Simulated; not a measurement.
# The cost of calculations on C5H5F3N2

C5H5F3N2 (SMILES Cc1c[nH]nc1C(F)(F)F) has 15 atoms, and is taken here as neutral and with spin multiplicity 1. A run at the CCSD(T)/def2-SVP level (165 basis functions) took 4.1 min, on 2 threads of an Intel Xeon at 2.5 GHz (Skylake/Cascade Lake). Every run below took under five minutes.

Neighbour distances include: C–F 1.33 to 1.35 Å, N–N 1.33 Å, C–N 1.33 to 1.36 Å, C–C 1.38 to 1.50 Å. Single points, run with an electronic-structure code. Hardware for each run: 2 threads of an Intel Xeon at 2.5 GHz (Skylake/Cascade Lake).
- MP2 (def2-TZVPP, 380 functions; 10 frozen orbitals): 60 s; energy −601.64343 hartree, correlation energy −1.94802 hartree
- CCSD(T) (def2-SVP, 165 functions; 10 frozen orbitals): 4.1 min; energy −600.61382 hartree, correlation energy −1.62845 hartree

No ratio is drawn from the two times, since the runs differ in settings.

Another geometry was used too. Neighbour distances include: C–F 1.33 to 1.35 Å, N–N 1.32 Å, C–N 1.32 to 1.35 Å, C–C 1.38 to 1.49 Å. Single point, run with an electronic-structure code. Settings: def2-SVP (165 functions); no search from other starts. r²SCAN-D4 took 8.1 s on 2 threads of an Intel Xeon at 2.5 GHz (Skylake/Cascade Lake). Result: energy −601.82939 hartree, HOMO–LUMO gap 5.71 eV.

The CCSD(T)/def2-SVP run was launched with `dft run input.yaml --threads 2 --pin off --max-ram 5220MiB --events-out events.jsonl --progress --plain --runs-dir runs`.

Each time is the wall time of a single run on a shared host, where other jobs can slow it. The times of the program are those of a development build of December 2026. Unless noted, its times include a search for a lower state from other starts. The results hold for the settings shown, and need not be converged.
